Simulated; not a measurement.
# The cost of calculations on Mg31HfO32

The system is a supercell of composition Mg31HfO32 with a charge of +1 per cell. A run at the HSE06 level (64 atoms, 1×1×1 shifted k mesh) finished in 22 s, on one NVIDIA GB200 GPU and 8 threads of an Arm Neoverse V2. Every run below took under five minutes.

Cell: 64 atoms, edges of 8.429 Å, angles of 90°, 9.36 Å³ per atom. Single points with forces, populations and analysis of states, computed with an electronic-structure code. Settings: a 1×1×1 shifted k mesh; spin-polarised; symmetry off.

| Method | Basis | Gap (eV) | Largest force (eV/Å) | Net moment (μB) | Wall time | Hardware |
| --- | --- | --- | --- | --- | --- | --- |
| PBE | PAW, 420 eV | 0.36 | 0.232 | 1.00 | 7.6 s | 1 × NVIDIA H100 + 2 threads, AMD EPYC 7R13 (Zen 3) |
| r²SCAN | PAW, 500 eV | 0.84 | 0.329 | 1.00 | 15 s | 1 × NVIDIA H100 + 2 threads, AMD EPYC 7R13 (Zen 3) |
| HSE06 | PAW, 420 eV | 1.68 | 0.292 | 1.00 | 22 s | 1 × NVIDIA GB200 + 8 threads, Arm Neoverse V2 |
| PBE0 | PAW, 420 eV | 2.45 | 0.305 | 1.00 | 70 s | 1 × NVIDIA H100 + 2 threads, AMD EPYC 7R13 (Zen 3) |

No ratio to PBE is drawn for r²SCAN, HSE06 or PBE0, because of different hardware or settings or searches for a lower state. From PBE to HSE06 the gap goes from 0.36 to 1.68 eV.

The HSE06 run was launched with `dft run in.yaml --threads 8 --pin off --max-ram 118750MiB --runs-dir r --events-out ev --progress --plain --backend cuda --devices 0, --max-vram 170GiB`.

Times are wall-clock times, each measured once on a host shared with other jobs, which makes it rough. Other jobs may have used the GPU too. The program was a development build of December 2026, and later builds may differ in speed. With spin, its times can include a search for a lower state. Gaps lie between the cell's highest filled and lowest empty level on the k mesh. The 1×1×1 mesh is coarse, and a denser one would cost more. The results hold for the settings shown, and need not be converged.
